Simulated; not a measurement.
# What HF and r²SCAN cost for GaSi2H4F

GaSi2H4F (SMILES [F][GaH-]1[SiH+][SiH2]1) has 8 atoms, and is taken here as neutral and with spin multiplicity 1. A run at the r²SCAN-D4/def2-SVP level (102 basis functions) needed 1.0 s, on 2 threads of an Intel Xeon 6975P-C (Granite Rapids). Every run below took under ten seconds.

Neighbour distances include: Ga–Si 2.53 to 2.67 Å, Ga–F 1.80 Å, Si–Si 2.30 Å, Ga–H 1.64 Å. Single points, computed with an electronic-structure code. Each one ran with 2 threads of an Intel Xeon 6975P-C (Granite Rapids).
- r²SCAN-D4 (def2-SVP, 102 functions; no search from other starts): 1.0 s; energy −2605.44456 hartree, HOMO–LUMO gap 2.29 eV
- HF (STO-3G, 45 functions): 0.26 s; energy −2572.33484 hartree

No ratio is drawn from the two times, since the runs differ in settings.

The r²SCAN-D4/def2-SVP run was launched with `dft run input.yaml --threads 2 --pin off --max-ram 4350MiB --events-out events.jsonl --progress --plain --runs-dir runs`.

Each time is the wall time of a single run on a shared host, where other jobs can slow it. The program was a development build of December 2026, and later builds may differ in speed. Unless noted, its times include a search for a lower state from other starts. The results hold for the settings shown, and need not be converged.
